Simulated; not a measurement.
# The cost of calculations on ScSi47C47

The system is a supercell of composition ScSi47C47 with a charge of −2 per cell. A run at the HSE06 level (95 atoms, 1×1×1 shifted k mesh) finished in 3.1 min, on 8 threads of an Intel Xeon 6975P-C (Granite Rapids), building on an earlier run. Every run below took under five minutes.

Cell: 95 atoms, edges of 10.718, 10.718 and 10.129 Å, angles of 90°, 90° and 120°, 10.61 Å³ per atom. Single points with forces, run with an electronic-structure code. Settings: a 1×1×1 shifted k mesh; spin-polarised; total moment held. Each one ran with 8 threads of an Intel Xeon 6975P-C (Granite Rapids).

| Method | Basis | Gap (eV) | Largest force (eV/Å) | Net moment (μB) | Wall time | Notes |
| --- | --- | --- | --- | --- | --- | --- |
| PBE | PAW (an earlier set), 420 eV | 0.51 | 0.027 | 1.00 | 5.4 s | started from an earlier run |
| r²SCAN | PAW (an earlier set), 500 eV | 0.79 | 0.155 | 1.00 | 22 s |  |
| HSE06 | PAW (an earlier set), 420 eV | – | 0.252 | – | 3.1 min | started from an earlier run; also populations, field gradients and analysis of states |

No ratio to PBE is drawn for r²SCAN or HSE06, since the runs differ in settings. At one k point in this cell, the results of HSE06 may be off.

The HSE06 run was launched with `dft run input.yaml --threads 8 --pin off --max-ram 19783MiB --backend cpu --events-out ev --progress --plain --runs-dir out`.

Times are wall-clock times, each measured once on a shared host, where other jobs can slow it. The program was a development build of December 2026, and later builds may differ in speed. With spin, its times can include a search for a lower state. Gaps lie between the cell's highest filled and lowest empty level on the k mesh. Results belong to these settings; their convergence is not shown here.
